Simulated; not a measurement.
# What MP2 and CCSD(T) cost for AlB2H6

AlB2H6 has 9 atoms, and is taken here with a charge of −1 and with spin multiplicity 1. A run at the CCSD(T)/def2-SVPD level (112 basis functions) finished in 4.2 s, on 2 threads of an Intel Xeon 6975P-C (Granite Rapids). Every run below took under ten seconds.

Neighbour distances: Al–B 2.05 to 2.34 Å, B–B 1.63 Å, Al–H 1.63 Å, B–H 1.21 to 1.41 Å. Single points, computed with an electronic-structure code. Each run used 2 threads of an Intel Xeon 6975P-C (Granite Rapids).
- MP2 (def2-TZVPPD, 224 functions; 7 frozen orbitals): 3.3 s; energy −295.10507 hartree, correlation energy −0.35428 hartree
- CCSD(T) (def2-SVPD, 112 functions; 7 frozen orbitals): 4.2 s; energy −294.98123 hartree, correlation energy −0.36713 hartree

No cost ratio is given, since the runs differ in settings.

The CCSD(T)/def2-SVPD run was launched with `dft run input.yaml --threads 2 --pin off --max-ram 4350MiB --events-out events.jsonl --progress --plain --runs-dir runs`.

Each time is the wall time of a single run on a host shared with other jobs, which makes it rough. The times of the program are those of a development build of December 2026. Unless noted, its times include a search for a lower state from other starts. Results belong to these settings; their convergence is not shown here.
